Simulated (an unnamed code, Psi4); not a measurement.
# BiH2I: results and run times by method

BiH2I has 4 atoms, and is taken here with a charge of +1 and with spin multiplicity 2. A run at the CCSD(T)/def2-TZVPP level (128 basis functions) needed 2.0 min in the unnamed code, on 4 threads of an Intel Xeon at 2.5 GHz, building on an earlier run.

Neighbour distances: Bi–I 2.84 Å, Bi–H 1.81 Å. Single points, run with the unnamed code. Settings: unrestricted; core potential. Each one ran with 4 threads of an Intel Xeon at 2.5 GHz.

| Method | Basis | Energy (hartree) | Correlation energy (hartree) | Wall time | Notes |
| --- | --- | --- | --- | --- | --- |
| PBE-D4 | def2-TZVP (112 functions) | −513.25474 | – | 5.5 s | no search from other starts; started from an earlier run |
| r²SCAN-D4 | def2-TZVP (112 functions) | −513.44959 | – | 9.6 s | no search from other starts; started from an earlier run |
| PBE0-D4 | def2-TZVP (112 functions) | −513.24761 | – | 17 s |  |
| CCSD(T) | def2-TZVPP (128 functions) | −511.97923 | −0.88258 | 2.0 min | 8 frozen orbitals; no search from other starts; started from an earlier run |

No ratio to PBE-D4/def2-TZVP is drawn for r²SCAN-D4/def2-TZVP, PBE0-D4/def2-TZVP or CCSD(T)/def2-TZVPP, because of different settings or a start from an earlier run.

Another geometry was used too. Neighbour distances: Bi–I 2.76 Å, Bi–H 1.78 Å. Single points, computed with Psi4 1.11. Settings: def2-TZVP (112 functions); unrestricted; core potential.

| Method | Energy (hartree) | Correlation energy (hartree) | Notes |
| --- | --- | --- | --- |
| PBE | −513.25035 | – | also forces |
| HF | −511.09382 | – | also forces |
| ωB97M-V | −513.13108 | – |  |
| B2PLYP | −512.82749 | – | 8 frozen orbitals; density fitting for correlation |
| MP2 | −511.99099 | −0.89716 | 8 frozen orbitals |
| MP3 | −511.93079 | −0.83696 | 8 frozen orbitals |

No ratio to PBE is drawn for the higher levels, since the runs differ in hardware and settings.

The CCSD(T)/def2-TZVPP run was launched with `dft run in.yaml --threads 4 --pin off --events-out ev --progress --plain --max-ram 3916MiB`.

Times are wall-clock times, each measured once on a shared host, where other jobs can slow it. The times of the unnamed code are those of a development build of December 2026. Unless noted, its times include a search for a lower state from other starts. Results belong to these settings; their convergence is not shown here.
